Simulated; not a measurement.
# C2H5ISn: results and run times by method

C2H5ISn (SMILES C=[CH][SnH2][I]) has 9 atoms, and is taken here as neutral and with spin multiplicity 1. A run at the CCSD(T)/def2-SVP level (105 basis functions) finished in 11 s, on 2 threads of an Intel Xeon Platinum 8488C (Sapphire Rapids). Every run below took under a minute.

Neighbour distances include: Sn–I 2.71 Å, Sn–C 2.14 Å, C–C 1.34 Å, Sn–H 1.71 Å. Single points, run with an electronic-structure code. Settings: core potential. Each one ran with 2 threads of an Intel Xeon Platinum 8488C (Sapphire Rapids).

| Method | Basis | Energy (hartree) | Correlation energy (hartree) | Wall time | Notes |
| --- | --- | --- | --- | --- | --- |
| MP2 | def2-TZVPP (232 functions) | −589.84489 | −1.14941 | 6.0 s | 10 frozen orbitals |
| CCSD(T) | def2-SVP (105 functions) | −589.15095 | −0.56219 | 11 s | 10 frozen orbitals |

No ratio is drawn from the two times, since the runs differ in settings.

Another geometry was used too. Neighbour distances include: Sn–I 2.67 Å, Sn–C 2.15 Å, C–C 1.32 Å, Sn–H 1.70 Å. Single point, computed with an electronic-structure code. Settings: def2-SVP (105 functions); no search from other starts; core potential. r²SCAN-D4 took 1.4 s on 2 threads of an Intel Xeon Platinum 8488C (Sapphire Rapids). Result: energy −591.29309 hartree.

The CCSD(T)/def2-SVP run was launched with `dft run input.yaml --threads 2 --pin off --max-ram 4350MiB --events-out events.jsonl --progress --plain --runs-dir runs`.

Each time is the wall time of a single run on a host shared with other jobs, which makes it rough. The program was a development build of December 2026, and later builds may differ in speed. Unless noted, its times include a search for a lower state from other starts. The results hold for the settings shown, and need not be converged.
